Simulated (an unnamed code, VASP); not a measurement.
# What r²SCAN cost for AgCuI2

The system is a crystal of composition AgCuI2. A relaxation of cell and atoms at the r²SCAN+rVV10 level (8 atoms, 6×6×6 k mesh) needed 3.3 h in VASP, with 1 MPI rank on an Intel Xeon.

Starting cell: 8 atoms, space group I4_1/amd, edges of 7.065 Å, angles of 131.1°, 131.1° and 71.7°, 24.52 Å³ per atom. Relaxation of cell and atoms, run with VASP 6.6.1. Settings: plane waves to 660 eV with PAW (Ag, Cu, I); a 6×6×6 k mesh; no spin polarisation. r²SCAN+rVV10 took 3.3 h with 1 MPI rank on an Intel Xeon. Result: relaxed volume 25.65 Å³/atom, gap 0.27 eV.

The time of r²SCAN+rVV10 includes a first relaxation with PBE, which took 43 min.

Starting cell: 8 atoms, space group I4_1/amd, edges of 8.196 Å, angles of 132.8°, 132.8° and 68.9°, 36.32 Å³ per atom. Relaxation of cell and atoms, computed with the unnamed code. Settings: plane waves to 420 eV with PAW; a 4×4×4 k mesh; no spin polarisation; PBEsol. Result: relaxed volume 24.48 Å³/atom, no gap.

Each step of the r²SCAN+rVV10 run was launched with `mpirun -np 1 vasp_std > vasp.out`.

Times are wall-clock times, each measured once on a shared host, where other jobs can slow it. The unnamed code was a development build of December 2026. Gaps are read on the k mesh, which can miss the band edges. The results hold for the settings shown, and need not be converged.
